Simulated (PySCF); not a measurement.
# C3H3O2 at 2 levels of theory: results, times and hardware

C3H3O2 (SMILES CC(=O)[C]=O) has 8 atoms, and is taken here as neutral and with spin multiplicity 2. A run at the BHandHLYP/def2-TZVP level (173 basis functions) finished in 11 s in PySCF, on 1 thread of an Intel Xeon Platinum 8488C (Sapphire Rapids).

Neighbour distances: C–O 1.16 to 1.24 Å, C–C 1.40 to 1.50 Å, C–H 1.10 Å. Single points, run with PySCF 2.14.0 (with in-house routines). Settings: def2-TZVP (173 functions); unrestricted; density fitting. Each run used 1 thread of an Intel Xeon Platinum 8488C (Sapphire Rapids).
- BHandHLYP: 11 s; energy −266.46202 hartree, dipole 3.00 D
- ωB97X-D3(BJ): 15 s; energy −266.68268 hartree, dipole 2.96 D

Each time is the wall time of a single run on a shared host, where other jobs can slow it. Results belong to these settings; their convergence is not shown here.
